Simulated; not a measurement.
# How long does r²SCAN take for CaV4Pd3O12?

The system is a crystal of composition CaV4Pd3O12. A run at the r²SCAN level (20 atoms, 7×7×7 k mesh) finished in 4.9 min, on 2 threads of an Intel Xeon at 2.5 GHz (Skylake/Cascade Lake).

Cell: 20 atoms, space group Im-3, edges of 6.411 Å, angles of 109.5°, 10.14 Å³ per atom. Single points with forces, stress, populations and field gradients, computed with an electronic-structure code. Settings: a 7×7×7 k mesh; spin-polarised. Each one ran with 2 threads of an Intel Xeon at 2.5 GHz (Skylake/Cascade Lake).
- PBE+U (plane waves to 420 eV with PAW; U = 3.1 eV on V): 32 min; no gap, pressure 7.5 GPa, largest force 0.563 eV/Å, net moment 0.00 μB
- r²SCAN (plane waves to 500 eV with PAW; also fields on a grid): 4.9 min; no gap, pressure −1.3 GPa, largest force 0.053 eV/Å, net moment 4.00 μB

No ratio is drawn from the two times, since the runs differ in settings.

The r²SCAN run was launched with `dft run input.yaml --threads 2 --pin off --max-ram 5120MiB --backend cpu --events-out ev --progress --plain --runs-dir out`.

Times are wall-clock times, each measured once on a host shared with other jobs, which makes it rough. The times of the program are those of a development build of December 2026. With spin, its times can include a search for a lower state. The results hold for the settings shown, and need not be converged.
